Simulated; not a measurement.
# LiGa35N36H at 3 levels of theory: results, times and hardware

The system is a supercell of composition LiGa35N36H with a charge of −1 per cell. A run at the HSE06 level (73 atoms, 1×1×1 shifted k mesh) finished in 1.7 min, on one NVIDIA H100 GPU and 4 threads of an AMD EPYC 7R13 (Zen 3), building on an earlier run. Every run below took under five minutes.

Cell: 73 atoms, edges of 9.656, 9.656 and 10.487 Å, angles of 90°, 90° and 120°, 11.60 Å³ per atom. Single points with forces, computed with an electronic-structure code. Settings: no spin polarisation. Each one ran with one NVIDIA H100 GPU and 4 threads of an AMD EPYC 7R13 (Zen 3).
- PBE (plane waves to 420 eV with PAW (an earlier set); 2×2×2 shifted mesh; started from an earlier run; also populations and analysis of states): 39 s; gap 2.52 eV, largest force 0.103 eV/Å
- r²SCAN (plane waves to 500 eV with PAW (an earlier set); 2×2×2 shifted mesh): 19 s; gap 2.92 eV, largest force 0.482 eV/Å
- HSE06 (plane waves to 420 eV with PAW (an earlier set); 1×1×1 shifted mesh; started from an earlier run; also populations and analysis of states): 1.7 min; gap 4.51 eV, largest force 0.486 eV/Å

No ratio to PBE is drawn for r²SCAN or HSE06, since the runs differ in settings.

Times are wall-clock times, each measured once on a shared host, where other jobs can slow it. Other jobs may have used the GPU too. The times of the program are those of a development build of December 2026. Gaps lie between the cell's highest filled and lowest empty level on the k mesh. The 1×1×1 mesh is coarse, and a denser one would cost more. Results belong to these settings; their convergence is not shown here.
